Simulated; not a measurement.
# Timings for CH4CdOS: HF and r²SCAN

CH4CdOS has 8 atoms, and is taken here as neutral and with spin multiplicity 3, which need not be its ground state. A run at the r²SCAN-D4/def2-SVP level (97 basis functions) needed 3.9 s, on 2 threads of an Arm Neoverse V1.

Neighbour distances: C–S 1.59 Å, C–O 1.32 Å, Cd–H 1.75 to 1.76 Å, O–H 0.97 Å. No bond of normal length joins CHOS and CdH3, which come within 2.74 Å. Single points, run with an electronic-structure code. Settings: unrestricted. Hardware for each run: 2 threads of an Arm Neoverse V1.
- r²SCAN-D4 (def2-SVP, 97 functions; no search from other starts; core potential): 3.9 s; energy −681.19425 hartree
- HF (STO-3G, 50 functions): 2.6 s; energy −5918.09394 hartree

No ratio is drawn from the two times, since the runs differ in settings. ⟨S²⟩ of the unrestricted determinant reaches 2.42, against 2.00 for a pure spin state.

The r²SCAN-D4/def2-SVP run was launched with `dft run input.yaml --threads 2 --pin off --max-ram 5220MiB --events-out events.jsonl --progress --plain --runs-dir runs`.

Times are wall-clock times, each measured once on a shared host, where other jobs can slow it. The program was a development build of December 2026, and later builds may differ in speed. Unless noted, its times include a search for a lower state from other starts. Results belong to these settings; their convergence is not shown here.
